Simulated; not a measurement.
# What LDA and CCSD(T) cost for CH4F3NTi

CH4F3NTi has 10 atoms, and is taken here as neutral and with spin multiplicity 1. A run at the CCSD(T)/def2-TZVPP level (275 basis functions) finished in 12 min, on 4 threads of an Arm Neoverse V2.

Neighbour distances include: Ti–F 1.75 to 1.76 Å, Ti–N 1.85 Å, Ti–C 2.93 Å, C–N 1.45 Å. Single points, computed with an electronic-structure code. Each one ran with 4 threads of an Arm Neoverse V2.

| Method | Basis | Energy (hartree) | Correlation energy (hartree) | HOMO–LUMO gap (eV) | Dipole (D) | Wall time | Notes |
| --- | --- | --- | --- | --- | --- | --- | --- |
| LDA | def2-TZVPP (275 functions) | −1239.96272 | – | 3.08 | – | 1.9 s |  |
| revPBE-D4 | def2-TZVPP (275 functions) | −1244.50250 | – | 3.22 | – | 3.3 s |  |
| B97M-V | def2-TZVPP (275 functions) | −1244.37149 | – | 3.63 | – | 16 s |  |
| r²SCAN-D4 | def2-TZVPP (275 functions) | −1244.50914 | – | 3.55 | 3.28 | 8.0 s | also forces |
| HSE06-D4 | def2-TZVPP (275 functions) | −1244.07355 | – | 4.82 | – | 5.5 s |  |
| PBE0-D4 | def2-TZVPP (275 functions) | −1244.09929 | – | 5.61 | – | 4.9 s |  |
| r²SCANh-D4 | def2-TZVPP (275 functions) | −1244.46701 | – | 4.47 | – | 9.0 s |  |
| PBE-QIDH | def2-TZVPP (275 functions) | −1243.92797 | – | – | – | 10 s | 10 frozen orbitals |
| MP2 | def2-QZVPP (498 functions) | −1243.51973 | −1.70735 | – | – | 33 s | 10 frozen orbitals |
| RPA@PBE | def2-TZVPP (275 functions) | −1244.06116 | −2.42042 | – | – | 11 s | 10 frozen orbitals |
| CCSD(T) | def2-TZVPP (275 functions) | −1243.42958 | −1.65089 | – | – | 12 min | 10 frozen orbitals |

With matching settings and hardware, PBE-QIDH/def2-TZVPP took about 5.4 times as long as LDA/def2-TZVPP, RPA@PBE/def2-TZVPP about 5.7 times and CCSD(T)/def2-TZVPP about 370 times. No ratio to LDA/def2-TZVPP is drawn for r²SCAN-D4/def2-TZVPP or MP2/def2-QZVPP, since the runs differ in settings.

The CCSD(T)/def2-TZVPP run was launched with `dft run in.yaml --threads 4 --pin off --events-out ev --progress --plain --max-ram 11315MiB`.

Times are wall-clock times, each measured once on a shared host, where other jobs can slow it. The program was a development build of December 2026, and later builds may differ in speed. Unless noted, its times include a search for a lower state from other starts. Results belong to these settings; their convergence is not shown here.
